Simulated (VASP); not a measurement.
# The cost of calculations on Ti2O2Br2Cl

The system is a supercell of composition Ti2O2Br2Cl. A run at the r²SCAN level (7 atoms, 5×5×2 shifted k mesh) finished in 19 min in VASP, with 1 MPI rank on an Intel Xeon.

Cell: 7 atoms, edges of 3.940, 3.692 and 9.178 Å, angles of 88.6°, 91.8° and 88.8°, 19.05 Å³ per atom. Single points with forces, stress and populations, run with VASP 6.6.1. Settings: a 5×5×2 shifted k mesh; spin-polarised.

| Method | Basis | Gap (eV) | Pressure (GPa) | Largest force (eV/Å) | Net moment (μB) | Wall time | Hardware | Notes |
| --- | --- | --- | --- | --- | --- | --- | --- | --- |
| PBE+U | PAW (Br, Cl, O, Ti_sv), 520 eV | none | 1.5 | 4.126 | 1.98 | 5.9 min | 1 × NVIDIA H100 + 1 MPI rank, AMD EPYC 7R13 (Zen 3) | U = 2.06 eV on Ti; also fields on a grid |
| r²SCAN | PAW (Br, Cl, O, Ti_sv), 580 eV | none | −1.6 | 4.509 | 0.15 | 19 min | 1 MPI rank, Intel Xeon |  |

No ratio is drawn from the two times, since the runs differ in hardware and settings. The forces show that the atoms are well away from equilibrium. The time of r²SCAN includes a first step with PBE, which took 7.2 min.

Each step of the r²SCAN run was launched with `mpirun -np 1 vasp_std > vasp.out`.

Times are wall-clock times, each measured once on a shared host, where other jobs can slow it. Other jobs may have used the GPU too. Results belong to these settings; their convergence is not shown here.
